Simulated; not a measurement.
# C2H5ClFNSi at 2 levels of theory: results, times and hardware

C2H5ClFNSi (SMILES C=C[Si](N)(F)Cl) has 11 atoms, and is taken here as neutral and with spin multiplicity 3, which need not be its ground state. A run at the PBE0-DH/def2-TZVP level (228 basis functions) finished in 25 s, on 4 threads of an Arm Neoverse V2. Every run below took under a minute.

Neighbour distances include: Si–Cl 2.06 Å, Si–F 1.59 Å, Si–N 1.69 Å, Si–C 1.84 Å. Single point with forces, computed with an electronic-structure code. Settings: def2-TZVPP (278 functions); restricted open-shell. ωB97X took 24 s on 4 threads of an Arm Neoverse V2. Result: energy −983.55770 hartree, dipole 2.52 D.

Another geometry was used too. Neighbour distances include: Si–Cl 2.30 Å, Si–F 1.78 Å, Si–N 1.90 Å, Si–C 2.06 Å. The geometry need not be a minimum. Single point with forces, computed with an electronic-structure code. Settings: def2-TZVP (228 functions); unrestricted. PBE0-DH (14 frozen orbitals) took 25 s on 4 threads of an Arm Neoverse V2. Result: energy −982.96456 hartree.

The PBE0-DH/def2-TZVP run was launched with `dft run in.yaml --threads 4 --pin off --events-out ev --progress --plain --max-ram 10444MiB`.

Each time is the wall time of a single run on a host shared with other jobs, which makes it rough. The times of the program are those of a development build of December 2026. Unless noted, its times include a search for a lower state from other starts. The results hold for the settings shown, and need not be converged.
